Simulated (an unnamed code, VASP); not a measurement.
Timings for LuSe: PBE, HSE06 and more

The system is a crystal of composition LuSe. A run at the HSE06-D3(BJ) level (2 atoms, 6×6×6 k mesh) needed 15 s in the unnamed code, on 4 threads of an Intel Xeon Platinum 8488C (Sapphire Rapids).

Cell: 2 atoms, space group Fm-3m, edges of 3.943 Å, angles of 60°, 21.67 Å³ per atom. Single points with forces and stress, computed with the unnamed code. Settings: no spin polarisation.

Method        Basis        k mesh  Gap (eV)  Pressure (GPa)  Wall time  Hardware                                                Notes
PBE           PAW, 420 eV  8×8×8   none      3.1             0.83 s     4 threads, Arm Neoverse V1
PBEsol        PAW, 420 eV  8×8×8   none      −1.1            1.1 s      4 threads, Arm Neoverse V1
r²SCAN-D4     PAW, 500 eV  8×8×8   none      0.9             2.0 s      4 threads, Arm Neoverse V1
HSE06-D3(BJ)  PAW, 420 eV  6×6×6   none      −2.3            15 s       4 threads, Intel Xeon Platinum 8488C (Sapphire Rapids)  also DOS and populations
PBE0-D4       PAW, 420 eV  6×6×6   none      −0.4            16 s       4 threads, Intel Xeon Platinum 8488C (Sapphire Rapids)  also DOS and populations

No ratio to PBE is drawn for r²SCAN-D4, HSE06-D3(BJ) or PBE0-D4, since the runs differ in hardware or settings.

Starting cell: 2 atoms, space group Fm-3m, edges of 3.943 Å, angles of 60°, 21.67 Å³ per atom. Relaxations of cell and atoms, run with VASP 6.6.1. Settings: plane waves to 600 eV with PAW (Lu, Se); a 14×14×14 k mesh; no spin polarisation.

Method  Relaxed volume (Å³/atom)  Gap (eV)
PBEsol  21.50                     none
r²SCAN  22.18                     none

The cell relaxes to 22.18 Å³ per atom with r²SCAN, against 21.50 with PBEsol.

The HSE06-D3(BJ) run was launched with:
    dft run input.yaml --threads 4 --pin off --max-ram 6144MiB --backend cpu --events-out ev --progress --plain --runs-dir out

Each time is the wall time of a single run on a host shared with other jobs, which makes it rough. The times of the unnamed code are those of a development build of December 2026. Results belong to these settings; their convergence is not shown here.
